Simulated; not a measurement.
# How long does RPA@PBE take for Zr2S4?

Zr2S4 has 6 atoms, and is taken here with a charge of −1 and with spin multiplicity 2. A run at the RPA@PBE/def2-TZVPD level (264 basis functions) took 22 s, on 4 threads of an Arm Neoverse V1, building on an earlier run. Every run below took under five minutes.

Neighbour distances: Zr–Zr 3.03 Å, Zr–S 2.26 to 2.46 Å. Single points, run with an electronic-structure code. Settings: def2-TZVPD (264 functions); unrestricted; no search from other starts; core potential; started from an earlier run. Each run used 4 threads of an Arm Neoverse V1.

| Method | Energy (hartree) | Correlation energy (hartree) | Wall time | Notes |
| --- | --- | --- | --- | --- |
| BLYP-D4 | −1687.27214 | – | 14 s |  |
| PBE-D4 | −1686.67670 | – | 11 s | also forces |
| r²SCAN-D4 | −1687.25872 | – | 29 s |  |
| BHLYP-D4 | −1687.11180 | – | 86 s |  |
| LC-ωPBE | −1686.81735 | – | 37 s |  |
| PBE0-D4 | −1686.73524 | – | 29 s |  |
| MP2 | −1684.89531 | −1.31456 | 18 s | 20 frozen orbitals |
| RPA@PBE | −1685.48629 | −2.01757 | 22 s | 20 frozen orbitals |

No ratio to PBE-D4 is drawn for the higher levels, since the runs differ in settings.

The RPA@PBE run was launched with `dft run in.yaml --threads 4 --pin off --events-out ev --progress --plain --max-ram 4787MiB`.

Each time is the wall time of a single run on a host shared with other jobs, which makes it rough. The times of the program are those of a development build of December 2026. The results hold for the settings shown, and need not be converged.
